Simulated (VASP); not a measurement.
# What PBE and r²SCAN cost for TiC

The system is a crystal of composition TiC. A run at the r²SCAN level (2 atoms, 15×15×15 k mesh) took 7.0 min in VASP, with 1 MPI rank on an Intel Xeon Platinum 8259CL (Cascade Lake).

Cell: 2 atoms, space group F-43m, edges of 3.343 Å, angles of 60°, 13.21 Å³ per atom. Single points, run with VASP 6.6.1. Settings: plane waves to 520 eV with PAW (C, Ti_sv); a 15×15×15 k mesh; no spin polarisation. Each one ran with 1 MPI rank on an Intel Xeon Platinum 8259CL (Cascade Lake).

| Method | Gap (eV) | Pressure (GPa) | Wall time | Notes |
| --- | --- | --- | --- | --- |
| PBE | 0.57 | 0.1 | 2.0 min | also fields on a grid |
| PBEsol | 0.52 | −4.4 | 1.8 min | also field gradients |
| r²SCAN | 0.82 | −0.6 | 7.0 min | also field gradients |

With matching settings and hardware, r²SCAN took about 4.0 times as long as PBEsol. The gap is 0.25 eV wider with r²SCAN than with PBE. The time of r²SCAN includes a first step with PBE, which took 99 s.

Each step of the r²SCAN run was launched with `mpirun -np 1 vasp_std > vasp.out`.

Times are wall-clock times, each measured once on a shared host, where other jobs can slow it. Gaps are read on the k mesh, which can miss the band edges. Results belong to these settings; their convergence is not shown here.
